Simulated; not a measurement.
# What HF and r²SCAN cost for C5H7BO2

C5H7BO2 (SMILES COC1=C(O)BC=C1) has 15 atoms, and is taken here as neutral and with spin multiplicity 1. A run at the r²SCAN-D4/def2-SVP level (147 basis functions) needed 1.9 s, on 2 threads of an Intel Xeon 6975P-C (Granite Rapids). Every run below took under ten seconds.

Neighbour distances include: C–O 1.34 to 1.41 Å, C–C 1.33 to 1.50 Å, B–C 1.54 to 1.59 Å, O–H 0.96 Å. Single points, run with an electronic-structure code. Each run used 2 threads of an Intel Xeon 6975P-C (Granite Rapids).

| Method | Basis | Energy (hartree) | HOMO–LUMO gap (eV) | Wall time | Notes |
| --- | --- | --- | --- | --- | --- |
| r²SCAN-D4 | def2-SVP (147 functions) | −369.47895 | 1.20 | 1.9 s | no search from other starts |
| HF | STO-3G (47 functions) | −363.08030 | – | 0.30 s |  |

No ratio is drawn from the two times, since the runs differ in settings.

The r²SCAN-D4/def2-SVP run was launched with `dft run input.yaml --threads 2 --pin off --max-ram 5220MiB --events-out events.jsonl --progress --plain --runs-dir runs`.

Each time is the wall time of a single run on a host shared with other jobs, which makes it rough. The program was a development build of December 2026, and later builds may differ in speed. Unless noted, its times include a search for a lower state from other starts. The results hold for the settings shown, and need not be converged.
